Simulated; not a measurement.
# The cost of calculations on VBr3

The system is a crystal of composition VBr3. A run at the r²SCAN level (8 atoms, 6×6×6 k mesh) took 5.0 min, on 1 thread of an Intel Xeon at 2.7 GHz.

Cell: 8 atoms, space group P6_3/mcm, edges of 7.267, 7.267 and 6.200 Å, angles of 90°, 90° and 120°, 35.45 Å³ per atom. Single points with forces, stress and populations, run with an electronic-structure code. Settings: a 6×6×6 k mesh; spin-polarised. Each one ran with 1 thread of an Intel Xeon at 2.7 GHz.

| Method | Basis | Gap (eV) | Pressure (GPa) | Largest force (eV/Å) | Net moment (μB) | Wall time | Notes |
| --- | --- | --- | --- | --- | --- | --- | --- |
| PBE | PAW, 420 eV | none | 0.0 | 0.005 | 4.00 | 4.5 min | started from an earlier run; also bands on a path, DOS and Bader charges |
| r²SCAN | PAW, 500 eV | none | −0.4 | 0.005 | 4.00 | 5.0 min |  |

No cost ratio is given, since the runs differ in settings.

The r²SCAN run was launched with `dft run input.yaml --threads 1 --pin off --max-ram 2560MiB --backend cpu --events-out ev --progress --plain --runs-dir out`.

Each time is the wall time of a single run on a host shared with other jobs, which makes it rough. The program was a development build of December 2026, and later builds may differ in speed. With spin, its times can include a search for a lower state. Some runs may not have reached the lowest state. Results belong to these settings; their convergence is not shown here.
